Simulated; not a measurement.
# Nb7 at 6 levels of theory: results, times and hardware

Nb7 has 7 atoms, and is taken here with a charge of −1 and with spin multiplicity 1. A run at the MP2/def2-TZVPD level (280 basis functions) needed 50 s, on 4 threads of an Intel Xeon 6975P-C (Granite Rapids), building on an earlier run. Every run below took under a minute.

Neighbour distances: Nb–Nb 2.37 to 3.90 Å. Single points, computed with an electronic-structure code. Settings: def2-TZVPD (280 functions); no search from other starts; core potential; started from an earlier run. Each run used 4 threads of an Intel Xeon 6975P-C (Granite Rapids).

| Method | Energy (hartree) | Correlation energy (hartree) | HOMO–LUMO gap (eV) | Wall time | Notes |
| --- | --- | --- | --- | --- | --- |
| LDA | −398.21406 | – | 0.08 | 3.0 s |  |
| PBE-D4 | −399.05935 | – | 0.09 | 5.5 s | also forces |
| r²SCAN-D4 | −399.00217 | – | 0.17 | 10 s |  |
| PBE0-D4 | −398.67430 | – | 1.08 | 15 s |  |
| B2PLYP | −398.29438 | – | – | 23 s | no frozen orbitals |
| MP2 | −397.69130 | −3.71314 | – | 50 s | no frozen orbitals |

No ratio to PBE-D4 is drawn for the higher levels, since the runs differ in settings. The highest filled level lies above zero in at least one run, where the extra charge is then held only by the finite basis.

The MP2 run was launched with `dft run in.yaml --threads 4 --pin off --events-out ev --progress --plain --max-ram 4787MiB`.

Times are wall-clock times, each measured once on a shared host, where other jobs can slow it. The program was a development build of December 2026, and later builds may differ in speed. Results belong to these settings; their convergence is not shown here.
